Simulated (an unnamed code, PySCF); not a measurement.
Timings for C5H5F3: CCSD(T) and more

C5H5F3 (SMILES C=CC=CC(F)(F)F) has 13 atoms, and is taken here as neutral and with spin multiplicity 1. A run at the CCSD(T)/def2-SVP level (137 basis functions) needed 67 s in the unnamed code, on 2 threads of an Arm Neoverse V2.

Neighbour distances: C–F 1.34 to 1.35 Å, C–C 1.33 to 1.49 Å, C–H 1.08 Å. NMR calculations, computed with PySCF 2.14.0 (with in-house routines). Settings: density fitting. Each run used 1 thread of an Arm Neoverse V1.

Method    Basis                     Mean C shielding (ppm)  Mean H shielding (ppm)  HOMO–LUMO gap (eV)  Notes
LDA       pcSseg-1 (161 functions)  40.5                    24.96                   3.93
PBE0      pcSseg-1 (161 functions)  50.3                    25.44                   5.91                also field gradients
mPW1PW91  6-311G** (174 functions)  55.3                    25.85                   5.93

No ratio to LDA/pcSseg-1 is drawn for PBE0/pcSseg-1 or mPW1PW91/6-311G**, since the runs differ in settings.

Another geometry was used too. Neighbour distances: C–F 1.34 Å, C–C 1.34 to 1.49 Å, C–H 1.09 to 1.10 Å. Single points, computed with the unnamed code. Each one ran with 2 threads of an Arm Neoverse V2.

Method   Basis                       Energy (hartree)  Correlation energy (hartree)  Wall time  Notes
MP2      def2-TZVPP (318 functions)  −492.28425        −1.53302                      15 s       8 frozen orbitals
CCSD(T)  def2-SVP (137 functions)    −491.44944        −1.28626                      67 s       8 frozen orbitals

No cost ratio is given, since the runs differ in settings.

Neighbour distances: C–F 1.34 to 1.35 Å, C–C 1.33 to 1.49 Å, C–H 1.08 Å. Single point, run with the unnamed code. Settings: def2-SVP (137 functions); no search from other starts. r²SCAN-D4 took 3.0 s on 2 threads of an Arm Neoverse V2. Result: energy −492.42886 hartree, HOMO–LUMO gap 4.30 eV.

The CCSD(T)/def2-SVP run was launched with:
    dft run input.yaml --threads 2 --pin off --max-ram 5220MiB --events-out events.jsonl --progress --plain --runs-dir runs

Each time is the wall time of a single run on a shared host, where other jobs can slow it. The unnamed code was a development build of December 2026, and later builds may differ in speed. Unless noted, its times include a search for a lower state from other starts. Results belong to these settings; their convergence is not shown here.
